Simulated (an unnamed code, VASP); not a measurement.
# SnSi3 at 6 levels of theory: results, times and hardware

The system is a crystal of composition SnSi3. A run at the G₀W₀@PBE level (4 atoms, 4×4×2 k mesh) took 10 min in the unnamed code, on 2 threads of an Intel Xeon at 2.7 GHz.

Cell: 4 atoms, space group P-4m2, edges of 4.038, 4.038 and 5.749 Å, angles of 90°, 23.43 Å³ per atom. Single points, run with the unnamed code. Settings: no spin polarisation.

| Method | Basis | k mesh | Gap (eV) | Pressure (GPa) | Largest force (eV/Å) | Wall time | Hardware | Notes |
| --- | --- | --- | --- | --- | --- | --- | --- | --- |
| PBE | PAW, 420 eV | 6×6×4 | 0.23 | 1.5 | 0.086 | 2.9 s | 2 threads, Arm Neoverse V2 | also forces, stress and bands on a path |
| r²SCAN | PAW, 500 eV | 4×4×4 | 0.40 | 0.1 | 0.028 | 1.9 s | 4 threads, Arm Neoverse V2 | also forces and stress |
| HSE06 | PAW, 420 eV | 4×4×2 | 0.76 | −0.2 | 0.010 | 9.3 s | 4 threads, Arm Neoverse V2 | also forces and stress |
| HSE06 | PAW, 420 eV | 4×4×4 | 0.76 | −0.2 | 0.002 | 33 s | 4 threads, Intel Xeon 6975P-C (Granite Rapids) | also forces, stress and bands on a path |
| HSE06 | PAW, 420 eV | 4×4×4 | 0.76 | −0.2 | 0.002 | 17 s | 1 × NVIDIA H100 + 2 threads, AMD EPYC 7R13 (Zen 3) | also forces, stress and bands on a path |
| G₀W₀@HSE06 | PAW, 420 eV | 4×4×2 | 0.85 | – | – | 5.6 min | 2 threads, Intel Xeon at 2.7 GHz | 352 empty bands; screening to 140 eV; contour deformation |
| G₀W₀@LDA | PAW, 420 eV | 4×4×2 | 0.53 | – | – | 3.0 min | 2 threads, Intel Xeon at 2.7 GHz | 352 empty bands; screening to 140 eV; contour deformation |
| G₀W₀@PBE | PAW, 420 eV | 4×4×2 | 0.64 | – | – | 10 min | 2 threads, Intel Xeon at 2.7 GHz | 647 empty bands; screening to 210 eV; contour deformation |

No ratio to PBE is drawn for the higher levels, since the runs differ in hardware and settings. The 0.85 eV of G₀W₀@HSE06 is a quasiparticle gap; its starting point has 0.76 eV.

The cell is the same as above. Single points, run with VASP 6.6.1. Settings: a 4×4×2 k mesh; no spin polarisation.

| Method | Basis | Gap (eV) | Pressure (GPa) | Largest force (eV/Å) | Hardware | Notes |
| --- | --- | --- | --- | --- | --- | --- |
| PBE | PAW (Si, Sn_d), 520 eV | 0.23 | 1.5 | 0.127 | 1 MPI rank, AMD EPYC 7R13 (Zen 3) | also forces and stress |
| r²SCAN | PAW (Si, Sn_d), 520 eV | 0.41 | −0.1 | 0.049 | 1 MPI rank, AMD EPYC 7R13 (Zen 3) | also forces and stress |
| HSE06 | PAW (Si, Sn_d), 520 eV | 0.78 | −0.4 | 0.014 | 1 MPI rank, AMD EPYC 7R13 (Zen 3) | also forces and stress |
| G₀W₀@PBE | PAW (Si_GW, Sn_d_GW), 500 eV | 0.67 | – | – | 1 MPI rank, Intel Xeon 6975P-C (Granite Rapids) | 660 bands; screening to 200 eV; PRECFOCK = Fast |

From PBE to HSE06 the gap goes from 0.23 to 0.78 eV. The 0.67 eV of G₀W₀@PBE is a quasiparticle gap; its starting point has 0.23 eV.

Starting cell: 4 atoms, space group P-4m2, edges of 4.065, 4.065 and 5.784 Å, angles of 90°, 23.89 Å³ per atom. Relaxation of cell and atoms, run with VASP 6.6.1. Settings: plane waves to 600 eV with PAW (Si, Sn_d); a 6×6×4 k mesh; no spin polarisation; r²SCAN with 1 MPI rank on an Intel Xeon 6975P-C (Granite Rapids). Result: relaxed volume 23.39 Å³/atom, gap 0.40 eV.

The G₀W₀@PBE (unnamed code) run was launched with `dft run input.yaml --threads 2 --pin off --max-ram 3686MiB --backend cpu --events-out ev --progress --plain --runs-dir out`.

Each time is the wall time of a single run on a shared host, where other jobs can slow it. Other jobs may have used the GPU too. The times of the unnamed code are those of a development build of December 2026. Gaps are read on the k mesh, which can miss the band edges. Results belong to these settings; their convergence is not shown here.
